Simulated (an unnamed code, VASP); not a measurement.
The cost of calculations on HfZrSe3

The system is a crystal of composition HfZrSe3. A run at the r²SCAN level (5 atoms, 12×12×4 k mesh) needed 85 s in the unnamed code, on 1 thread of an Intel Xeon Platinum 8259CL (Cascade Lake).

Starting cell: 5 atoms, space group P3m1, edges of 3.720, 3.720 and 9.640 Å, angles of 90°, 90° and 120°, 23.11 Å³ per atom. Relaxation of cell and atoms, computed with VASP 6.6.1. Settings: plane waves to 520 eV with PAW (Hf_pv, Se, Zr_sv); a 4×4×2 k mesh; no spin polarisation; PBE. Result: relaxed volume 24.39 Å³/atom, no gap.

Another cell: 5 atoms, space group P3m1, edges of 3.842, 3.842 and 10.021 Å, angles of 90°, 90° and 120°, 25.62 Å³ per atom. Single point with forces and stress, computed with the unnamed code. Settings: plane waves to 500 eV with PAW; a 12×12×4 k mesh; no spin polarisation. r²SCAN took 85 s on 1 thread of an Intel Xeon Platinum 8259CL (Cascade Lake). Result: no gap, pressure −1.1 GPa, largest force 0.221 eV/Å.

The r²SCAN run was launched with:
    dft run input.yaml --threads 1 --pin off --max-ram 2560MiB --backend cpu --events-out ev --progress --plain --runs-dir out

Each time is the wall time of a single run on a host shared with other jobs, which makes it rough. The unnamed code was a development build of December 2026, and later builds may differ in speed. The 4×4×2 mesh is coarse. The results hold for the settings shown, and need not be converged.
